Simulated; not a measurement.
What PBE and r²SCAN cost for SnGe3Te4

The system is a crystal of composition SnGe3Te4. A run at the r²SCAN level (8 atoms, 6×8×6 k mesh) needed 31 s, on 4 threads of an AMD EPYC 9R45 (Zen 5), building on an earlier run.

Cell: 8 atoms, space group Pm, edges of 7.464, 4.296 and 7.777 Å, angles of 90°, 108.5° and 90°, 29.56 Å³ per atom. Single points, run with an electronic-structure code. Settings: a 6×8×6 k mesh; no spin polarisation. Hardware for each run: 4 threads of an AMD EPYC 9R45 (Zen 5).

Method  Basis        Gap (eV)  Pressure (GPa)  Largest force (eV/Å)  Wall time  Notes
LDA     PAW, 420 eV  0.37      −3.7            0.124                 94 s       also forces, stress, bands on a path, DOS, Bader charges, populations and fields on a grid
PBE     PAW, 420 eV  0.38      –               –                     59 s       started from an earlier run; also bands on a path
r²SCAN  PAW, 500 eV  0.48      –               –                     31 s       started from an earlier run; also analysis of states

No ratio to PBE is drawn for r²SCAN, since the runs differ in settings.

The r²SCAN run was launched with:
    dft run input.yaml --threads 4 --pin off --max-ram 8192MiB --backend cpu --events-out ev --progress --plain --runs-dir out

Times are wall-clock times, each measured once on a shared host, where other jobs can slow it. The times of the program are those of a development build of December 2026. Gaps are read on the k mesh, which can miss the band edges. The results hold for the settings shown, and need not be converged.
